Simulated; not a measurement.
Ga31Sb32: results and run times by method

The system is a supercell of composition Ga31Sb32 with a charge of −3 per cell. A run at the HSE06 level (63 atoms, 1×1×1 shifted k mesh) needed 51 s, on one NVIDIA GB200 GPU and 8 threads of an Arm Neoverse V2. Every run below took under a minute.

Cell: 63 atoms, edges of 12.227 Å, angles of 90°, 29.01 Å³ per atom. Single point with forces, populations and analysis of states, run with an electronic-structure code. Settings: plane waves to 420 eV with PAW; a 1×1×1 shifted k mesh; no spin polarisation; symmetry off. HSE06 took 51 s on one NVIDIA GB200 GPU and 8 threads of an Arm Neoverse V2. Result: largest force 0.258 eV/Å.

At one k point in this cell, the results of HSE06 may be off.

Starting cell: 63 atoms, edges of 12.227 Å, angles of 90°, 29.01 Å³ per atom. Its atoms' positions may differ from those above. Relaxation of the atoms, computed with an electronic-structure code. Further output: populations. Settings: plane waves to 420 eV with PAW; a 1×1×1 shifted k mesh; no spin polarisation; symmetry off. PBEsol took 5.0 s on one NVIDIA GB200 GPU and 8 threads of an Arm Neoverse V2. Result: gap 0.55 eV.

The HSE06 run was launched with:
    dft run in.yaml --threads 8 --pin off --max-ram 118750MiB --runs-dir r --events-out ev --progress --plain --backend cuda --devices 0, --max-vram 170GiB

Each time is the wall time of a single run on a shared host, where other jobs can slow it. Other jobs may have used the GPU too. The times of the program are those of a development build of December 2026. Gaps lie between the cell's highest filled and lowest empty level on the k mesh. The results hold for the settings shown, and need not be converged.
